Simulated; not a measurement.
Timings for InPH6O3: r²SCAN, CCSD(T) and more

InPH6O3 has 11 atoms, and is taken here as neutral and with spin multiplicity 1. A run at the CCSD(T)/def2-SVP level (116 basis functions) took 22 s, on 2 threads of an Arm Neoverse V1. Every run below took under a minute.

Neighbour distances include: In–O 2.14 to 2.25 Å, P–O 1.52 to 1.55 Å, In–H 1.71 to 1.72 Å, P–H 1.42 Å. Single points, computed with an electronic-structure code. Settings: core potential. Each run used 2 threads of an Arm Neoverse V1.

Method   Basis                       Energy (hartree)  Correlation energy (hartree)  HOMO–LUMO gap (eV)  Dipole (D)  Wall time  Notes
PBE0     def2-SVPD (173 functions)   −760.20517        –                             7.66                1.25        7.8 s      also forces
MP2      def2-TZVPP (269 functions)  −759.43886        −1.19365                      –                   –           9.6 s      12 frozen orbitals
CCSD(T)  def2-SVP (116 functions)    −758.65730        −0.85252                      –                   –           22 s       12 frozen orbitals

No ratio to PBE0/def2-SVPD is drawn for MP2/def2-TZVPP or CCSD(T)/def2-SVP, since the runs differ in settings.

Another geometry was used too. Neighbour distances include: In–O 2.08 to 2.26 Å, P–O 1.49 to 1.53 Å, In–H 1.67 to 1.68 Å, P–H 1.39 Å. Single point, computed with an electronic-structure code. Settings: def2-SVP (116 functions); no search from other starts; core potential. r²SCAN-D4 took 2.7 s on 2 threads of an Arm Neoverse V1. Result: energy −760.47553 hartree, HOMO–LUMO gap 6.36 eV.

The CCSD(T)/def2-SVP run was launched with:
    dft run input.yaml --threads 2 --pin off --max-ram 5220MiB --events-out events.jsonl --progress --plain --runs-dir runs

Times are wall-clock times, each measured once on a shared host, where other jobs can slow it. The times of the program are those of a development build of December 2026. Unless noted, its times include a search for a lower state from other starts. The results hold for the settings shown, and need not be converged.
